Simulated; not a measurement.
What PBE and CCSD(T) cost for BSiP

BSiP has 3 atoms, and is taken here as neutral and with spin multiplicity 5, which need not be its ground state. A run at the CCSD(T)/def2-QZVPP level (197 basis functions) finished in 42 s, on 4 threads of an Arm Neoverse V2. Every run below took under a minute.

Neighbour distances: Si–P 2.01 Å, B–Si 1.86 Å. Single points, computed with an electronic-structure code.

Method    Basis                       Energy (hartree)  Correlation energy (hartree)  Wall time  Hardware                                            Notes
LDA       cc-pVDZ (50 functions)      −652.74811        –                             1.9 s      1 thread, Arm Neoverse V1                           unrestricted
PBE       cc-pVDZ (50 functions)      −655.11436        –                             2.1 s      1 thread, Arm Neoverse V1                           unrestricted
r²SCAN    cc-pVDZ (50 functions)      −655.39673        –                             5.5 s      1 thread, Arm Neoverse V1                           unrestricted
HF        cc-pVDZ (50 functions)      −654.16879        –                             0.93 s     1 thread, Arm Neoverse V1                           unrestricted
B3LYP     cc-pVDZ (50 functions)      −655.48517        –                             2.5 s      1 thread, Arm Neoverse V1                           unrestricted
PBE0      cc-pVDZ (50 functions)      −655.17201        –                             1.9 s      1 thread, Arm Neoverse V1                           unrestricted
ωB97M-V   cc-pVDZ (50 functions)      −655.39695        –                             9.0 s      1 thread, Arm Neoverse V1                           unrestricted
B2PLYP    cc-pVDZ (50 functions)      −655.16252        –                             2.6 s      1 thread, Arm Neoverse V1                           11 frozen orbitals; unrestricted
MP2       6-31G (35 functions)        −654.16421        −0.10957                      1.3 s      1 thread, Arm Neoverse V1                           11 frozen orbitals; restricted open-shell; also forces
RPA@PBE   cc-pVDZ (50 functions)      −654.53719        −0.39851                      2.6 s      1 thread, Arm Neoverse V1                           11 frozen orbitals; unrestricted
CCSD(T)   cc-pVDZ (50 functions)      −654.41574        −0.24694                      7.5 s      1 thread, Arm Neoverse V1                           11 frozen orbitals; unrestricted
CCSD(T)   cc-pVTZ (98 functions)      −654.50130        −0.30550                      31 s       1 × NVIDIA H100 + 2 threads, AMD EPYC 7R13 (Zen 3)  11 frozen orbitals; unrestricted
CCSD(T)   def2-QZVPP (197 functions)  −654.52957        −0.32346                      42 s       4 threads, Arm Neoverse V2                          11 frozen orbitals; unrestricted
CCSDT(Q)  cc-pVDZ (50 functions)      −654.41946        −0.25067                      44 s       1 thread, Arm Neoverse V1                           11 frozen orbitals; unrestricted

No ratio to PBE/cc-pVDZ is drawn for the higher levels, because of different hardware or settings or searches for a lower state. CCSDT(Q)/cc-pVDZ lies 3.72 millihartree below CCSD(T)/cc-pVDZ.

The CCSD(T)/def2-QZVPP run was launched with:
    dft run in.yaml --threads 4 --pin off --events-out ev --progress --plain --max-ram 9574MiB

Times are wall-clock times, each measured once on a host shared with other jobs, which makes it rough. Other jobs may have used the GPU too. The times of the program are those of a development build of December 2026. Unless noted, its times include a search for a lower state from other starts. The results hold for the settings shown, and need not be converged.
